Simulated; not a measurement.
# KIr4 at 2 levels of theory: results, times and hardware

The system is a crystal of composition KIr4. A run at the r²SCAN level (5 atoms, 12×12×12 k mesh) took 2.7 min, on 1 thread of an Arm Neoverse V1. Every run below took under five minutes.

Cell: 5 atoms, space group Immm, edges of 5.947 Å, angles of 153.6°, 94.3° and 91.7°, 18.18 Å³ per atom. Single points with forces and stress, computed with an electronic-structure code. Settings: a 12×12×12 k mesh; no spin polarisation. Each one ran with 1 thread of an Arm Neoverse V1.

| Method | Basis | Gap (eV) | Pressure (GPa) | Largest force (eV/Å) | Wall time | Notes |
| --- | --- | --- | --- | --- | --- | --- |
| PBE | PAW, 420 eV | none | 0.0 | 0.002 | 4.0 min | also bands on a path, DOS, Bader charges, populations and fields on a grid |
| r²SCAN | PAW, 500 eV | none | −4.3 | 0.058 | 2.7 min |  |

No cost ratio is given, since the runs differ in settings.

The r²SCAN run was launched with `dft run input.yaml --threads 1 --pin off --max-ram 2560MiB --backend cpu --events-out ev --progress --plain --runs-dir out`.

Each time is the wall time of a single run on a shared host, where other jobs can slow it. The program was a development build of December 2026, and later builds may differ in speed. Results belong to these settings; their convergence is not shown here.
